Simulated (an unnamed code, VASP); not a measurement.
# Timings for LaN: PBE, G₀W₀@PBE and more

The system is a crystal of composition LaN. A run at the G₀W₀@PBE level (4 atoms, 4×4×2 k mesh) needed 9.9 min in VASP, with 1 MPI rank on an Intel Xeon 6975P-C (Granite Rapids).

Cell: 4 atoms, space group P6_3mc, edges of 4.136, 4.136 and 5.923 Å, angles of 90°, 90° and 120°, 21.94 Å³ per atom. Single points, computed with VASP 6.6.1. Settings: no spin polarisation.

| Method | Basis | k mesh | Gap (eV) | Pressure (GPa) | Largest force (eV/Å) | Wall time | Hardware | Notes |
| --- | --- | --- | --- | --- | --- | --- | --- | --- |
| PBE | PAW (La, N), 520 eV | 5×5×3 | 1.18 | 0.4 | 0.006 | 46 s | 1 MPI rank, AMD EPYC 7R13 (Zen 3) | also forces and stress |
| r²SCAN | PAW (La, N), 520 eV | 3×3×2 | 1.46 | 0.2 | 0.141 | 95 s | 1 MPI rank, AMD EPYC 7R13 (Zen 3) | also forces and stress |
| B3LYP | PAW (La, N), 520 eV | 6×6×2 | 2.63 | 2.8 | 0.007 | 51 min | 1 MPI rank, Intel Xeon | also forces and stress |
| HSE06 | PAW (La, N), 520 eV | 3×3×2 | 2.16 | −0.7 | 0.089 | 9.7 min | 1 MPI rank, AMD EPYC 7R13 (Zen 3) | also forces and stress |
| G₀W₀@LDA | PAW (La_GW, N_GW), 500 eV | 4×4×2 | 2.14 | – | – | 2.8 min | 4 MPI ranks, Intel Xeon 6975P-C (Granite Rapids) | 382 bands; screening to 150 eV; PRECFOCK = Fast |
| G₀W₀@PBE | PAW (La_GW, N_GW), 450 eV | 4×4×2 | 2.12 | – | – | 9.9 min | 1 MPI rank, Intel Xeon 6975P-C (Granite Rapids) | 457 bands; screening to 170 eV; PRECFOCK = Fast |
| evGW₀@LDA | PAW (La_GW, N_GW), 500 eV | 4×4×2 | 2.42 | – | – | 9.1 min | 4 MPI ranks, Intel Xeon 6975P-C (Granite Rapids) | 382 bands; screening to 150 eV; 4 iterations; PRECFOCK = Fast |

No ratio to PBE is drawn for the higher levels, since the runs differ in hardware or settings. The 2.14 eV of G₀W₀@LDA is a quasiparticle gap; its starting point has 1.11 eV. The times of r²SCAN, B3LYP and HSE06 include a first step with PBE, which took 17 s, 32 s and 21 s. Of the 9.1 min for evGW₀@LDA, the GW step itself took 8.2 min. A busy host probably lengthened the run of PBE.

Another cell: 4 atoms, space group P6_3mc, edges of 4.155, 4.155 and 5.867 Å, angles of 90°, 90° and 120°, 21.93 Å³ per atom. Single points with forces and stress, run with the unnamed code. Settings: no spin polarisation.

| Method | Basis | k mesh | Gap (eV) | Pressure (GPa) | Largest force (eV/Å) | Hardware | Notes |
| --- | --- | --- | --- | --- | --- | --- | --- |
| PBE | PAW, 420 eV | 12×12×4 | 1.11 | 0.4 | 0.022 | 2 threads, Arm Neoverse V1 | also bands on a path |
| r²SCAN | PAW, 500 eV | 6×6×4 | 1.44 | 0.0 | 0.002 | 2 threads, Arm Neoverse V1 |  |
| PBE0 | PAW, 420 eV | 6×6×4 | 2.84 | −0.9 | 0.043 | 2 threads, Arm Neoverse V1 | also bands on a path |
| PBE0 | PAW, 420 eV | 6×6×4 | 2.84 | −0.9 | 0.043 | 1 × NVIDIA H100 + 2 threads, AMD EPYC 7R13 (Zen 3) | also bands on a path |

No ratio to PBE is drawn for r²SCAN, PBE0 (CPU) or PBE0 (GPU), since the runs differ in hardware or settings.

Starting cell: 4 atoms, space group P6_3mc, edges of 4.130, 4.130 and 5.985 Å, angles of 90°, 90° and 120°, 22.11 Å³ per atom. Relaxations of cell and atoms, computed with the unnamed code. Settings: a 6×6×4 k mesh; no spin polarisation. Each one ran with 2 threads of an AMD EPYC 7R13 (Zen 3).

| Method | Basis | Relaxed volume (Å³/atom) | Gap (eV) | Notes |
| --- | --- | --- | --- | --- |
| PBEsol | PAW, 420 eV | 21.31 | 0.97 |  |
| r²SCAN | PAW, 500 eV | 21.93 | 1.44 | also fields on a grid |

Starting cell: 4 atoms, space group P6_3mc, edges of 4.155, 4.155 and 5.867 Å, angles of 90°, 90° and 120°, 21.93 Å³ per atom. Relaxation of cell and atoms, run with the unnamed code. Settings: plane waves to 420 eV with PAW; a 6×6×4 k mesh; no spin polarisation; HSE06 on 2 threads of an Intel Xeon Platinum 8488C (Sapphire Rapids). Result: relaxed volume 21.77 Å³/atom, gap 2.13 eV.

Each step of the G₀W₀@PBE run was launched with `mpirun -np 1 vasp_std > vasp.out`.

Each time is the wall time of a single run on a shared host, where other jobs can slow it. Gaps are read on the k mesh, which can miss the band edges. Results belong to these settings; their convergence is not shown here.
